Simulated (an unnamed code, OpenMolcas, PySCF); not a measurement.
Timings for C4H11As: PBE, CCSD(T) and more

C4H11As has 16 atoms, and is taken here with a charge of +1 and with spin multiplicity 2. A run at the CCSD(T)/def2-SVP level (143 basis functions) took 78 s in the unnamed code, on 8 threads of an Arm Neoverse V1. Every run below took under five minutes.

Neighbour distances: C–As 2.09 Å, C–C 1.52 to 1.53 Å, As–H 1.52 Å, C–H 1.10 to 1.11 Å. Single points, run with the unnamed code. Settings: def2-SVP (143 functions); unrestricted. Each one ran with 8 threads of an Arm Neoverse V1.

Method   Energy (hartree)  Correlation energy (hartree)  Wall time  Notes
BLYP     −2394.14563       –                             1.7 s
PBE      −2393.64612       –                             1.7 s
r²SCAN   −2394.10873       –                             4.2 s
HF       −2391.39743       –                             1.3 s
B3LYP    −2394.25888       –                             2.4 s
PBE0-D4  −2393.75794       –                             2.6 s
ωB97M-V  −2393.97486       –                             10 s
B2PLYP   −2393.63020       –                             4.8 s      13 frozen orbitals
MP2      −2392.19732       −0.79989                      1.4 s      13 frozen orbitals
RPA@PBE  −2392.67637       −1.33393                      5.1 s      13 frozen orbitals
CCSD(T)  −2392.28835       −0.89093                      78 s       13 frozen orbitals

No ratio to PBE is drawn for the higher levels, because of different settings or searches for a lower state. MP2 gives 90 % of the correlation energy of CCSD(T).

Another geometry was used too. Neighbour distances: C–As 2.00 Å, C–C 1.52 Å, As–H 1.53 Å, C–H 1.09 to 1.10 Å. Single points, run with OpenMolcas 26.06. Settings: 6-31G* (110 functions); unrestricted. Hardware for each run: 1 thread of an Intel Xeon Platinum 8375C (Ice Lake).

Method  Energy (hartree)
PBE     −2393.72277
r²SCAN  −2394.16958
HF      −2391.45998
B3LYP   −2394.33601

The geometry is the same as just above. Single points, run with PySCF 2.14.0. Settings: 6-31G* (110 functions); unrestricted.

Method  Energy (hartree)  Notes
SVWN5   −2389.48112
B3LYP   −2394.33602
B2PLYP  −2393.69054       13 frozen orbitals

With matching settings and hardware, B2PLYP took about as long as B3LYP.

The CCSD(T)/def2-SVP run was launched with:
    dft run input.yaml --threads 8 --pin off --max-ram 17400MiB --events-out events.jsonl --progress --plain --runs-dir runs

Times are wall-clock times, each measured once on a host shared with other jobs, which makes it rough. The unnamed code was a development build of December 2026, and later builds may differ in speed. Unless noted, its times include a search for a lower state from other starts. Results belong to these settings; their convergence is not shown here.
